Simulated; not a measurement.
# How long does r²SCAN take for Ga3AlSb4?

The system is a crystal of composition Ga3AlSb4. A run at the r²SCAN level (8 atoms, 4×6×4 k mesh) took 55 s, on 2 threads of an Intel Xeon Platinum 8259CL (Cascade Lake). Every run below took under five minutes.

Starting cell: 8 atoms, space group Pm, edges of 6.266, 3.856 and 6.675 Å, angles of 90°, 20.16 Å³ per atom. Relaxation of cell and atoms, run with an electronic-structure code. Settings: plane waves to 420 eV with PAW; a 4×6×4 k mesh; no spin polarisation. PBEsol took 2.3 min on 2 threads of an Intel Xeon Platinum 8488C (Sapphire Rapids). Result: relaxed volume 28.58 Å³/atom, gap 0.11 eV.

Another cell: 8 atoms, space group Pm, edges of 6.261, 3.854 and 6.673 Å, angles of 90°, 20.13 Å³ per atom. Single point with forces and stress, run with an electronic-structure code. Settings: plane waves to 500 eV with PAW; a 4×6×4 k mesh; no spin polarisation. r²SCAN took 55 s on 2 threads of an Intel Xeon Platinum 8259CL (Cascade Lake). Result: gap 0.08 eV, pressure 44.5 GPa, largest force 1.638 eV/Å.

The forces show that the atoms are well away from equilibrium.

The r²SCAN run was launched with `dft run input.yaml --threads 2 --pin off --max-ram 5120MiB --backend cpu --events-out ev --progress --plain --runs-dir out`.

Times are wall-clock times, each measured once on a shared host, where other jobs can slow it. The times of the program are those of a development build of December 2026. Gaps are read on the k mesh, which can miss the band edges. The results hold for the settings shown, and need not be converged.
